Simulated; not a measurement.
# How long does CCSD(T) take for C4H6N2O?

C4H6N2O (SMILES Nn1ccc(O)c1) has 13 atoms, and is taken here as neutral and with spin multiplicity 1. A run at the CCSD(T)/def2-SVP level (128 basis functions) needed 35 s, on 2 threads of an Arm Neoverse V2. Every run below took under a minute.

Neighbour distances include: C–O 1.36 Å, N–N 1.39 Å, C–N 1.37 to 1.39 Å, C–C 1.38 to 1.42 Å. Single points, computed with an electronic-structure code. Each one ran with 2 threads of an Arm Neoverse V2.

| Method | Basis | Energy (hartree) | Correlation energy (hartree) | Wall time | Notes |
| --- | --- | --- | --- | --- | --- |
| MP2 | def2-TZVPP (301 functions) | −340.07795 | −1.28890 | 11 s | 7 frozen orbitals |
| CCSD(T) | def2-SVP (128 functions) | −339.52220 | −1.12046 | 35 s | 7 frozen orbitals |

No ratio is drawn from the two times, since the runs differ in settings.

Another geometry was used too. Neighbour distances include: C–O 1.37 Å, N–N 1.39 Å, C–N 1.35 to 1.37 Å, C–C 1.37 to 1.41 Å. Single point, computed with an electronic-structure code. Settings: def2-SVP (128 functions); no search from other starts. r²SCAN-D4 took 2.8 s on 2 threads of an Arm Neoverse V2. Result: energy −340.26631 hartree, HOMO–LUMO gap 5.15 eV.

The CCSD(T)/def2-SVP run was launched with `dft run input.yaml --threads 2 --pin off --max-ram 5220MiB --events-out events.jsonl --progress --plain --runs-dir runs`.

Each time is the wall time of a single run on a shared host, where other jobs can slow it. The program was a development build of December 2026, and later builds may differ in speed. Unless noted, its times include a search for a lower state from other starts. The results hold for the settings shown, and need not be converged.
